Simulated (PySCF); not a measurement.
# The cost of calculations on C6H11BO2

C6H11BO2 (SMILES C=C(C)C1COBOC1) has 20 atoms, and is taken here as neutral and with spin multiplicity 1. An NMR calculation at the PBE0/pcSseg-1 level (208 basis functions) took 1.8 min in PySCF, on 1 thread of an Intel Xeon at 2.5 GHz. Every run below took under five minutes.

Neighbour distances include: C–O 1.41 Å, B–O 1.36 Å, C–C 1.34 to 1.53 Å, C–H 1.09 to 1.11 Å. NMR calculations, computed with PySCF 2.14.0 (with in-house routines). Settings: pcSseg-1 (208 functions); density fitting. Each run used 1 thread of an Intel Xeon at 2.5 GHz.

| Method | Mean C shielding (ppm) | Mean H shielding (ppm) | HOMO–LUMO gap (eV) | Wall time | Notes |
| --- | --- | --- | --- | --- | --- |
| PBE0 | 105.8 | 27.90 | 7.53 | 1.8 min | also field gradients |
| ωB97X-D | 105.9 | 28.05 | 11.20 | 2.1 min |  |

No cost ratio is given, since the runs differ in settings.

Each time is the wall time of a single run on a host shared with other jobs, which makes it rough. Results belong to these settings; their convergence is not shown here.
